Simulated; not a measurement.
# C2H5In at 3 levels of theory: results, times and hardware

C2H5In has 8 atoms, and is taken here as neutral and with spin multiplicity 3, which need not be its ground state. A run at the PBE0-D4/def2-TZVP level (142 basis functions) took 2.1 s, on 4 threads of an Arm Neoverse V2. Every run below took under ten seconds.

Neighbour distances: In–C 2.15 Å, C–C 1.34 Å, In–H 1.74 Å, C–H 1.10 Å. Single points, run with an electronic-structure code. Settings: def2-TZVP (142 functions); unrestricted; no search from other starts; core potential. Hardware for each run: 4 threads of an Arm Neoverse V2.
- PBE-D4 (started from an earlier run): 2.8 s; energy −269.06869 hartree
- r²SCAN-D4 (started from an earlier run): 6.5 s; energy −269.19868 hartree
- PBE0-D4: 2.1 s; energy −269.07571 hartree

No ratio to PBE-D4 is drawn for r²SCAN-D4 or PBE0-D4, because of different settings or a start from an earlier run.

The PBE0-D4 run was launched with `dft run in.yaml --threads 4 --pin off --events-out ev --progress --plain --max-ram 3916MiB`.

Times are wall-clock times, each measured once on a host shared with other jobs, which makes it rough. The times of the program are those of a development build of December 2026. The results hold for the settings shown, and need not be converged.
